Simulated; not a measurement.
# What r²SCAN and PBE0 cost for La3AgSiS7

The system is a periodic cell of composition La3AgSiS7. A run at the PBE0 level (24 atoms, 6×6×2 k mesh) finished in 17 min, on 6 threads of an Intel Xeon Platinum 8488C (Sapphire Rapids).

Cell: 24 atoms, space group P6_3, edges of 10.528, 10.528 and 5.785 Å, angles of 90°, 90° and 120°, 23.14 Å³ per atom. Single points with forces, stress, DOS, Bader charges, populations and fields on a grid, computed with an electronic-structure code. Settings: no spin polarisation. Each run used 6 threads of an Intel Xeon Platinum 8488C (Sapphire Rapids).

| Method | Basis | k mesh | Gap (eV) | Pressure (GPa) | Largest force (eV/Å) | Wall time | Notes |
| --- | --- | --- | --- | --- | --- | --- | --- |
| r²SCAN | PAW (an earlier set), 500 eV | 6×6×4 | 2.25 | 0.0 | 0.038 | 3.6 min | also bands on a path |
| PBE0 | PAW (an earlier set), 420 eV | 6×6×2 | 3.54 | −0.6 | 0.082 | 17 min |  |

No ratio is drawn from the two times, since the runs differ in settings.

Starting cell: 24 atoms, space group P6_3, edges of 10.421, 10.421 and 5.785 Å, angles of 90°, 90° and 120°, 22.67 Å³ per atom. Relaxation of cell and atoms, run with an electronic-structure code. Settings: plane waves to 500 eV with PAW (an earlier set); a 6×6×2 k mesh; no spin polarisation. r²SCAN took 5.0 min on 6 threads of an Intel Xeon Platinum 8488C (Sapphire Rapids). Result: relaxed volume 23.14 Å³/atom, gap 2.30 eV.

The PBE0 run was launched with `dft run input.yaml --threads 6 --pin off --max-ram 14336MiB --backend cpu --events-out ev --progress --plain --runs-dir out`.

Each time is the wall time of a single run on a shared host, where other jobs can slow it. The times of the program are those of a development build of December 2026. Gaps are read on the k mesh, which can miss the band edges. Results belong to these settings; their convergence is not shown here.
